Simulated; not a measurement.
Timings for C2H8BClSi: PBE, CCSD(T) and more

C2H8BClSi has 13 atoms, and is taken here as neutral and with spin multiplicity 1. A run at the CCSD(T)/def2-TZVPP level (289 basis functions) finished in 6.4 min, on 4 threads of an Arm Neoverse N1. Every run below took under ten minutes.

Neighbour distances include: C–Cl 1.82 Å, B–Cl 2.32 Å, B–Si 2.02 Å, B–C 1.56 to 1.57 Å. Single points, run with an electronic-structure code. Hardware for each run: 4 threads of an Arm Neoverse N1.

Method     Basis                       Energy (hartree)  Correlation energy (hartree)  HOMO–LUMO gap (eV)  Dipole (D)  Wall time  Notes
PBE-D4     def2-TZVPP (289 functions)  −855.12508        –                             4.52                1.87        5.5 s      also forces
r²SCAN-D4  def2-TZVPP (289 functions)  −855.49224        –                             5.09                1.91        11 s       also forces
B3LYP-D4   def2-TZVPP (289 functions)  −855.68261        –                             6.35                1.89        12 s       also forces
PBE0-D4    def2-TZVPP (289 functions)  −855.21462        –                             6.72                –           7.0 s
ωB97X-V    def2-TZVPP (289 functions)  −855.47646        –                             11.26               –           17 s
B2PLYP     def2-TZVPP (289 functions)  −855.25557        –                             –                   –           13 s       13 frozen orbitals
MP2        def2-QZVPP (551 functions)  −854.41101        −0.82880                      –                   –           52 s       13 frozen orbitals
CCSD(T)    def2-TZVPP (289 functions)  −854.43152        −0.87564                      –                   –           6.4 min    13 frozen orbitals

With matching settings and hardware, r²SCAN-D4/def2-TZVPP took about 1.9 times as long as PBE-D4/def2-TZVPP, and B3LYP-D4/def2-TZVPP about 2.1 times. No ratio to PBE-D4/def2-TZVPP is drawn for the other higher levels, since the runs differ in settings.

The CCSD(T)/def2-TZVPP run was launched with:
    dft run in.yaml --threads 4 --pin off --events-out ev --progress --plain --max-ram 10444MiB

Each time is the wall time of a single run on a shared host, where other jobs can slow it. The times of the program are those of a development build of December 2026. Unless noted, its times include a search for a lower state from other starts. The results hold for the settings shown, and need not be converged.
